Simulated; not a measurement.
# How long does RPA@PBE take for Ge4S4?

Ge4S4 has 8 atoms, and is taken here with a charge of +1 and with spin multiplicity 2. A run at the RPA@PBE/def2-SVP level (200 basis functions) took 20 s, on 4 threads of an Arm Neoverse V1, building on an earlier run. Every run below took under five minutes.

Neighbour distances: Ge–S 2.29 to 2.52 Å. Single points, run with an electronic-structure code. Settings: unrestricted; no search from other starts. Each one ran with 4 threads of an Arm Neoverse V1.

| Method | Basis | Energy (hartree) | Correlation energy (hartree) | Wall time | Notes |
| --- | --- | --- | --- | --- | --- |
| PBE-D4 | def2-SVP (200 functions) | −9897.37265 | – | 8.5 s | started from an earlier run |
| r²SCAN-D4 | def2-TZVP (340 functions) | −9900.71128 | – | 51 s | started from an earlier run |
| HF | 6-31G (160 functions) | −9889.96340 | – | 9.5 s |  |
| B3LYP-D4 | 6-31G (160 functions) | −9899.45657 | – | 14 s |  |
| PBE0-D4 | def2-SVP (200 functions) | −9897.68086 | – | 20 s | started from an earlier run |
| B2PLYP | def2-TZVP (340 functions) | −9898.86415 | – | 3.8 min | 56 frozen orbitals; started from an earlier run; also forces |
| MP2 | def2-SVP (200 functions) | −9891.35186 | −1.34480 | 18 s | 56 frozen orbitals; started from an earlier run |
| RPA@PBE | def2-SVP (200 functions) | −9891.89826 | −2.02307 | 20 s | 56 frozen orbitals; started from an earlier run |

On like hardware and at like settings, B3LYP-D4/6-31G took about 1.4 times as long as HF/6-31G. No ratio to HF/6-31G is drawn for the other higher levels, since the runs differ in settings.

The RPA@PBE/def2-SVP run was launched with `dft run in.yaml --threads 4 --pin off --events-out ev --progress --plain --max-ram 6963MiB`.

Times are wall-clock times, each measured once on a shared host, where other jobs can slow it. The program was a development build of December 2026, and later builds may differ in speed. Results belong to these settings; their convergence is not shown here.
